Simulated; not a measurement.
# How long does CCSDT(Q) take for CH3Hf?

CH3Hf has 5 atoms, and is taken here with a charge of +1 and with spin multiplicity 7, which need not be its ground state. A run at the CCSDT(Q)/def2-SVP level (61 basis functions) needed 6.6 min, on 1 thread of an Arm Neoverse V1. Every run below took under ten minutes.

Neighbour distances: Hf–C 2.57 Å, C–H 1.09 Å. Single points, computed with an electronic-structure code. Settings: core potential.

| Method | Basis | Energy (hartree) | Correlation energy (hartree) | Wall time | Hardware | Notes |
| --- | --- | --- | --- | --- | --- | --- |
| PBE | def2-TZVPP (129 functions) | −87.07268 | – | 50 s | 1 × NVIDIA H100 + 2 threads, AMD EPYC 7R13 (Zen 3) | unrestricted |
| r²SCAN | def2-TZVPP (129 functions) | −87.11972 | – | 69 s | 1 × NVIDIA H100 + 2 threads, AMD EPYC 7R13 (Zen 3) | unrestricted |
| HF | def2-TZVPP (129 functions) | −86.37950 | – | 59 s | 1 thread, AMD EPYC 7R13 (Zen 3) | unrestricted |
| B3LYP | def2-TZVPP (129 functions) | −87.12272 | – | 35 s | 1 × NVIDIA H100 + 2 threads, AMD EPYC 7R13 (Zen 3) | unrestricted |
| PBE0 | def2-TZVPP (129 functions) | −87.04909 | – | 46 s | 1 × NVIDIA H100 + 2 threads, AMD EPYC 7R13 (Zen 3) | unrestricted |
| ωB97M-V | def2-TZVPP (129 functions) | −86.98352 | – | 1.8 min | 1 × NVIDIA H100 + 2 threads, AMD EPYC 7R13 (Zen 3) | unrestricted |
| B2PLYP | def2-TZVPP (129 functions) | −86.88325 | – | 45 s | 1 × NVIDIA H100 + 2 threads, AMD EPYC 7R13 (Zen 3) | 5 frozen orbitals; unrestricted |
| RPA@PBE | def2-TZVPP (129 functions) | −86.74619 | −0.39187 | 31 s | 1 × NVIDIA H100 + 2 threads, AMD EPYC 7R13 (Zen 3) | 5 frozen orbitals; unrestricted |
| SC-NEVPT2(10,11) | def2-SVP (61 functions) | −86.43625 | – | 41 s | 1 thread, Arm Neoverse V1 | frozen core; restricted open-shell |
| CCSD(T) | def2-SVP (61 functions) | −86.46932 | −0.15816 | 17 s | 1 thread, Arm Neoverse V1 | 5 frozen orbitals; unrestricted; no search from other starts; also forces |
| CCSDT(Q) | def2-SVP (61 functions) | −86.47035 | −0.15919 | 6.6 min | 1 thread, Arm Neoverse V1 | 5 frozen orbitals; unrestricted |

No ratio to PBE/def2-TZVPP is drawn for the higher levels, because of different hardware or settings or searches for a lower state.

The CCSDT(Q)/def2-SVP run was launched with `dft run in.yaml --threads 1 --pin off --events-out ev --progress --plain --max-ram 2393MiB`.

Each time is the wall time of a single run on a host shared with other jobs, which makes it rough. Other jobs may have used the GPU too. The times of the program are those of a development build of December 2026. Unless noted, its times include a search for a lower state from other starts. Results belong to these settings; their convergence is not shown here.
